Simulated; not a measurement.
C5H4BrFS at 3 levels of theory: results, times and hardware

C5H4BrFS (SMILES Cc1sc(Br)cc1F) has 12 atoms, and is taken here as neutral and with spin multiplicity 1. A run at the CCSD(T)/def2-SVP level (154 basis functions) took 47 s, on 4 threads of an Arm Neoverse V2. Every run below took under a minute.

Neighbour distances include: C–Br 1.87 Å, C–S 1.73 to 1.74 Å, C–F 1.34 Å, C–C 1.37 to 1.49 Å. Single points, run with an electronic-structure code. Each one ran with 4 threads of an Arm Neoverse V2.

Method   Basis                       Energy (hartree)  Correlation energy (hartree)  Wall time  Notes
MP2      def2-TZVPP (332 functions)  −3262.64374       −1.49860                      11 s       20 frozen orbitals
CCSD(T)  def2-SVP (154 functions)    −3261.64043       −1.28924                      47 s       20 frozen orbitals

No ratio is drawn from the two times, since the runs differ in settings.

Another geometry was used too. Neighbour distances include: C–Br 1.88 Å, C–S 1.73 Å, C–F 1.34 Å, C–C 1.36 to 1.49 Å. Single point, computed with an electronic-structure code. Settings: def2-SVP (154 functions); no search from other starts. r²SCAN-D4 took 2.1 s on 4 threads of an Arm Neoverse V2. Result: energy −3264.27119 hartree.

The CCSD(T)/def2-SVP run was launched with:
    dft run input.yaml --threads 4 --pin off --max-ram 7830MiB --events-out events.jsonl --progress --plain --runs-dir runs

Each time is the wall time of a single run on a host shared with other jobs, which makes it rough. The times of the program are those of a development build of December 2026. Unless noted, its times include a search for a lower state from other starts. The results hold for the settings shown, and need not be converged.
